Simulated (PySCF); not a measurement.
# The cost of calculations on C13H12

C13H12 (SMILES C1=CCC=CC(c2ccccc2)=C1) has 25 atoms, and is taken here as neutral and with spin multiplicity 1. An NMR calculation at the PBE0/pcSseg-1 level (281 basis functions) finished in 45 s in PySCF, on 2 threads of an Intel Xeon 6975P-C (Granite Rapids). Every run below took under a minute.

Neighbour distances: C–C 1.35 to 1.50 Å, C–H 1.09 to 1.11 Å. NMR calculations, computed with PySCF 2.14.0 (with in-house routines). Settings: pcSseg-1 (281 functions); density fitting. Hardware for each run: 2 threads of an Intel Xeon 6975P-C (Granite Rapids).

| Method | Mean C shielding (ppm) | Mean H shielding (ppm) | HOMO–LUMO gap (eV) | Wall time | Notes |
| --- | --- | --- | --- | --- | --- |
| PBE | 54.8 | 25.16 | 3.16 | 39 s |  |
| PBE0 | 57.3 | 25.17 | 4.86 | 45 s | also field gradients, a triplet excitation and fields on a grid |

No ratio is drawn from the two times, since the runs differ in settings.

Times are wall-clock times, each measured once on a shared host, where other jobs can slow it. Results belong to these settings; their convergence is not shown here.
